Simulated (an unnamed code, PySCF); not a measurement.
# How long does ωB97X-D take for C2H10BNSi?

C2H10BNSi (SMILES CNBC[SiH3]) has 15 atoms, and is taken here as neutral and with spin multiplicity 1. A TDDFT calculation at the ωB97X-D/def2-SVPD level (184 basis functions) finished in 36 s in PySCF, on 1 thread of an Arm Neoverse N1.

Neighbour distances include: Si–C 1.90 Å, C–N 1.44 Å, B–N 1.38 Å, B–C 1.58 Å. Single points, run with the unnamed code. Each one ran with 2 threads of an Intel Xeon at 2.7 GHz.

| Method | Basis | Energy (hartree) | Notes |
| --- | --- | --- | --- |
| r²SCAN-D4 | def2-SVP (124 functions) | −451.02365 | no search from other starts |
| HF | STO-3G (39 functions) | −444.41909 |  |

Another geometry was used too. Neighbour distances include: Si–C 1.88 Å, C–N 1.44 Å, B–N 1.39 Å, B–C 1.57 Å. TDDFT calculation with polarisability, run with PySCF 2.14.0 (with in-house routines). Settings: def2-SVPD (184 functions); density fitting; continuum solvent, chloroform. ωB97X-D (6 singlets) took 36 s on 1 thread of an Arm Neoverse N1. Result: lowest singlet excitation 7.04 eV, HOMO–LUMO gap 11.23 eV.

The r²SCAN-D4/def2-SVP run was launched with `dft run input.yaml --threads 2 --pin off --max-ram 4350MiB --events-out events.jsonl --progress --plain --runs-dir runs`.

Each time is the wall time of a single run on a host shared with other jobs, which makes it rough. The unnamed code was a development build of December 2026. The results hold for the settings shown, and need not be converged.
